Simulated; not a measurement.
# C5H11NS at 3 levels of theory: results, times and hardware

C5H11NS (SMILES NC1CCC(S)C1) has 18 atoms, and is taken here as neutral and with spin multiplicity 1. A run at the CCSD(T)/def2-SVP level (157 basis functions) needed 2.0 min, on 2 threads of an Intel Xeon at 2.5 GHz (Skylake/Cascade Lake). Every run below took under five minutes.

Neighbour distances include: C–S 1.83 Å, C–N 1.45 Å, C–C 1.53 to 1.55 Å, S–H 1.35 Å. Single points, computed with an electronic-structure code. Hardware for each run: 2 threads of an Intel Xeon at 2.5 GHz (Skylake/Cascade Lake).

| Method | Basis | Energy (hartree) | Correlation energy (hartree) | Wall time | Notes |
| --- | --- | --- | --- | --- | --- |
| MP2 | def2-TZVPP (382 functions) | −649.07183 | −1.24937 | 55 s | 11 frozen orbitals |
| CCSD(T) | def2-SVP (157 functions) | −648.53207 | −1.12388 | 2.0 min | 11 frozen orbitals |

No cost ratio is given, since the runs differ in settings.

Another geometry was used too. Neighbour distances include: C–S 1.83 Å, C–N 1.45 Å, C–C 1.53 to 1.54 Å, S–H 1.33 Å. Single point, computed with an electronic-structure code. Settings: def2-SVP (157 functions); no search from other starts. r²SCAN-D4 took 8.1 s on 2 threads of an Intel Xeon at 2.5 GHz (Skylake/Cascade Lake). Result: energy −649.60500 hartree, HOMO–LUMO gap 5.85 eV.

The CCSD(T)/def2-SVP run was launched with `dft run input.yaml --threads 2 --pin off --max-ram 5220MiB --events-out events.jsonl --progress --plain --runs-dir runs`.

Each time is the wall time of a single run on a shared host, where other jobs can slow it. The program was a development build of December 2026, and later builds may differ in speed. Unless noted, its times include a search for a lower state from other starts. Results belong to these settings; their convergence is not shown here.
